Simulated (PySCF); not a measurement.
# The cost of calculations on C9H11O2

C9H11O2 (SMILES Cc1ccccc1C(C)([O-])O) has 22 atoms, and is taken here with a charge of −1 and with spin multiplicity 1. An NMR calculation at the PBE0/pcSseg-1 level (242 basis functions) finished in 35 s in PySCF, on 1 thread of an Intel Xeon 6975P-C (Granite Rapids). Every run below took under a minute.

Neighbour distances: C–O 1.31 to 1.48 Å, C–C 1.39 to 1.56 Å, O–H 0.97 Å, C–H 1.09 to 1.10 Å. NMR calculation, run with PySCF 2.14.0 (with in-house routines). Settings: pcSseg-1 (242 functions); density fitting. PBE0 took 35 s on 1 thread of an Intel Xeon 6975P-C (Granite Rapids). Result: mean C shielding 74.5 ppm, mean H shielding 27.52 ppm, HOMO–LUMO gap 4.42 eV.

The geometry is the same as above. Single point, run with PySCF 2.14.0 (with in-house routines). Settings: ma-def2-SVP (253 functions); density fitting; continuum solvent, dichloromethane. ωB97X-D3(BJ) took 20 s on 1 thread of an Intel Xeon 6975P-C (Granite Rapids). Result: energy −500.00792 hartree, HOMO–LUMO gap 9.43 eV.

Times are wall-clock times, each measured once on a host shared with other jobs, which makes it rough. Results belong to these settings; their convergence is not shown here.
